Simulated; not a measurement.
# Timings for InOCl2: PBE, CCSD(T) and more

InOCl2 has 4 atoms, and is taken here with a charge of +1 and with spin multiplicity 1. A run at the CCSD(T)/def2-SVP level (76 basis functions) took 2.9 s, on 1 thread of an Intel Xeon Platinum 8488C (Sapphire Rapids).

Neighbour distances: In–Cl 2.23 Å, In–O 1.95 Å, O–Cl 1.71 Å. Single points, run with an electronic-structure code. Settings: def2-SVP (76 functions); core potential. Each one ran with 1 thread of an Intel Xeon Platinum 8488C (Sapphire Rapids).

| Method | Energy (hartree) | Correlation energy (hartree) | Wall time | Notes |
| --- | --- | --- | --- | --- |
| BLYP | −1185.03113 | – | 2.5 s |  |
| PBE | −1184.63463 | – | 2.2 s |  |
| r²SCAN | −1185.05002 | – | 2.5 s |  |
| HF | −1182.39847 | – | 0.85 s |  |
| B3LYP | −1185.16423 | – | 1.7 s |  |
| PBE0-D4 | −1184.69436 | – | 1.8 s |  |
| ωB97M-V | −1184.96279 | – | 6.9 s |  |
| B2PLYP | −1184.44915 | – | 2.9 s | 15 frozen orbitals |
| MP2 | −1182.92013 | −0.52166 | 1.4 s | 15 frozen orbitals |
| RPA@PBE | −1183.17071 | −0.83567 | 4.2 s | 15 frozen orbitals |
| CCSD(T) | −1182.96330 | −0.56483 | 2.9 s | 15 frozen orbitals |

With matching settings and hardware, ωB97M-V took about 2.8 times as long as r²SCAN, and B2PLYP about 1.2 times. No ratio to r²SCAN is drawn for MP2, RPA@PBE or CCSD(T), because of different settings or searches for a lower state. MP2 gives 92 % of the correlation energy of CCSD(T).

The CCSD(T) run was launched with `dft run molecule.yaml --threads 1 --pin off --max-ram 3480MiB --events-out events.jsonl --progress --plain --runs-dir runs`.

Times are wall-clock times, each measured once on a shared host, where other jobs can slow it. The times of the program are those of a development build of December 2026. Unless noted, its times include a search for a lower state from other starts. Results belong to these settings; their convergence is not shown here.
